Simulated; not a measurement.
# The cost of calculations on C5H5NS3

C5H5NS3 (SMILES Nc1cc(=S)c(S)cs1) has 14 atoms, and is taken here as neutral and with spin multiplicity 1. A run at the CCSD(T)/def2-SVP level (163 basis functions) took 56 s, on 4 threads of an Arm Neoverse V1. Every run below took under a minute.

Neighbour distances include: C–S 1.68 to 1.77 Å, C–N 1.37 Å, C–C 1.36 to 1.48 Å, S–H 1.38 Å. Single points, run with an electronic-structure code. Hardware for each run: 4 threads of an Arm Neoverse V1.
- MP2 (def2-TZVPP, 382 functions; 21 frozen orbitals): 21 s; energy −1440.89529 hartree, correlation energy −1.52280 hartree
- CCSD(T) (def2-SVP, 163 functions; 21 frozen orbitals): 56 s; energy −1440.00602 hartree, correlation energy −1.32665 hartree

No cost ratio is given, since the runs differ in settings.

Another geometry was used too. Neighbour distances include: C–S 1.67 to 1.75 Å, C–N 1.36 Å, C–C 1.35 to 1.45 Å, S–H 1.36 Å. Single point, run with an electronic-structure code. Settings: def2-SVP (163 functions); no search from other starts. r²SCAN-D4 took 2.9 s on 4 threads of an Arm Neoverse V1. Result: energy −1442.08864 hartree.

The CCSD(T)/def2-SVP run was launched with `dft run input.yaml --threads 4 --pin off --max-ram 7830MiB --events-out events.jsonl --progress --plain --runs-dir runs`.

Each time is the wall time of a single run on a host shared with other jobs, which makes it rough. The times of the program are those of a development build of December 2026. Unless noted, its times include a search for a lower state from other starts. Results belong to these settings; their convergence is not shown here.
